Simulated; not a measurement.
# Timings for GaSiH4O2F: BLYP, CCSD(T) and more

GaSiH4O2F has 9 atoms, and is taken here as neutral and with spin multiplicity 1. A run at the CCSD(T)/def2-TZVPP level (239 basis functions) needed 1.7 min, on 4 threads of an Intel Xeon Platinum 8488C (Sapphire Rapids). Every run below took under five minutes.

Neighbour distances include: Ga–Si 2.73 Å, Ga–O 1.87 to 2.28 Å, Si–F 1.59 Å, Si–O 1.59 to 1.69 Å. Single points, run with an electronic-structure code. Each run used 4 threads of an Intel Xeon Platinum 8488C (Sapphire Rapids).

| Method | Basis | Energy (hartree) | Correlation energy (hartree) | HOMO–LUMO gap (eV) | Dipole (D) | Wall time | Notes |
| --- | --- | --- | --- | --- | --- | --- | --- |
| BLYP-D4 | def2-TZVPP (239 functions) | −2467.40974 | – | 5.39 | – | 1.4 s |  |
| revPBE-D4 | def2-TZVPP (239 functions) | −2467.08368 | – | 5.51 | – | 1.4 s |  |
| B97M-V | def2-TZVPP (239 functions) | −2466.84380 | – | 6.00 | – | 4.3 s |  |
| r²SCAN-D4 | def2-TZVPP (239 functions) | −2467.21977 | – | 6.17 | 2.40 | 3.0 s | also forces |
| HSE06-D4 | def2-TZVPP (239 functions) | −2466.71659 | – | 6.86 | – | 2.5 s |  |
| PBE0-D4 | def2-TZVPP (239 functions) | −2466.73488 | – | 7.63 | – | 2.1 s |  |
| r²SCAN0-D4 | def2-TZVPP (239 functions) | −2467.15408 | – | 8.11 | – | 3.2 s |  |
| PBE-QIDH | def2-TZVPP (239 functions) | −2466.28609 | – | – | – | 4.0 s | 17 frozen orbitals |
| MP2 | def2-QZVPP (450 functions) | −2465.46853 | −1.39536 | – | – | 16 s | 17 frozen orbitals |
| RPA@PBE | def2-TZVPP (239 functions) | −2465.58516 | −1.66248 | – | – | 3.4 s | 17 frozen orbitals |
| CCSD(T) | def2-TZVPP (239 functions) | −2465.13584 | −1.12532 | – | – | 1.7 min | 17 frozen orbitals |

On like hardware and at like settings, PBE-QIDH/def2-TZVPP took about 2.8 times as long as BLYP-D4/def2-TZVPP, RPA@PBE/def2-TZVPP about 2.3 times and CCSD(T)/def2-TZVPP about 70 times. No ratio to BLYP-D4/def2-TZVPP is drawn for r²SCAN-D4/def2-TZVPP or MP2/def2-QZVPP, since the runs differ in settings.

The CCSD(T)/def2-TZVPP run was launched with `dft run in.yaml --threads 4 --pin off --events-out ev --progress --plain --max-ram 10444MiB`.

Times are wall-clock times, each measured once on a host shared with other jobs, which makes it rough. The program was a development build of December 2026, and later builds may differ in speed. Unless noted, its times include a search for a lower state from other starts. Results belong to these settings; their convergence is not shown here.
